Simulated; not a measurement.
# How long does r²SCAN take for W6SiC5?

The system is a crystal of composition W6SiC5. A relaxation of cell and atoms at the r²SCAN level (12 atoms, 12×12×6 k mesh) needed 6.9 min, on 2 threads of an Arm Neoverse V2. Every run below took under ten minutes.

Starting cell: 12 atoms, space group P-62m, edges of 5.108, 5.108 and 5.890 Å, angles of 90°, 90° and 120°, 11.09 Å³ per atom. Relaxation of cell and atoms, run with an electronic-structure code. Settings: plane waves to 500 eV with PAW; a 12×12×6 k mesh; no spin polarisation. r²SCAN took 6.9 min on 2 threads of an Arm Neoverse V2. Result: relaxed volume 11.24 Å³/atom, no gap.

Starting cell: 12 atoms, space group P-62m, edges of 5.080, 5.080 and 5.882 Å, angles of 90°, 90° and 120°, 10.96 Å³ per atom. Relaxation of cell and atoms, computed with an electronic-structure code. Settings: plane waves to 420 eV with PAW; a 12×12×6 k mesh; no spin polarisation. PBEsol took 4.0 min on 2 threads of an Arm Neoverse V2. Result: relaxed volume 11.09 Å³/atom, no gap.

The r²SCAN run was launched with `dft run input.yaml --threads 2 --pin off --max-ram 5120MiB --backend cpu --events-out ev --progress --plain --runs-dir out`.

Each time is the wall time of a single run on a host shared with other jobs, which makes it rough. The program was a development build of December 2026, and later builds may differ in speed. The results hold for the settings shown, and need not be converged.
